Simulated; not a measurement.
# The cost of calculations on CHFSiZn

CHFSiZn (SMILES F[SiH]=[C-][Zn]) has 5 atoms, and is taken here with a charge of −1 and with spin multiplicity 2. A run at the r²SCAN-D4/def2-SVPD level (109 basis functions) needed 2.0 s, on 2 threads of an Intel Xeon 6975P-C (Granite Rapids). Every run below took under ten seconds.

Neighbour distances: Zn–C 2.20 Å, Si–F 1.73 Å, Si–C 1.73 Å, Si–H 1.52 Å. Single points, run with an electronic-structure code. Settings: unrestricted. Each run used 2 threads of an Intel Xeon 6975P-C (Granite Rapids).

| Method | Basis | Energy (hartree) | Wall time | Notes |
| --- | --- | --- | --- | --- |
| r²SCAN-D4 | def2-SVPD (109 functions) | −2206.84913 | 2.0 s | no search from other starts |
| HF | STO-3G (38 functions) | −2178.80264 | 8.7 s |  |

No ratio is drawn from the two times, since the runs differ in settings. ⟨S²⟩ of the unrestricted determinant reaches 3.26, against 0.75 for a pure spin state.

The r²SCAN-D4/def2-SVPD run was launched with `dft run input.yaml --threads 2 --pin off --max-ram 4350MiB --events-out events.jsonl --progress --plain --runs-dir runs`.

Times are wall-clock times, each measured once on a shared host, where other jobs can slow it. The times of the program are those of a development build of December 2026. Unless noted, its times include a search for a lower state from other starts. The results hold for the settings shown, and need not be converged.
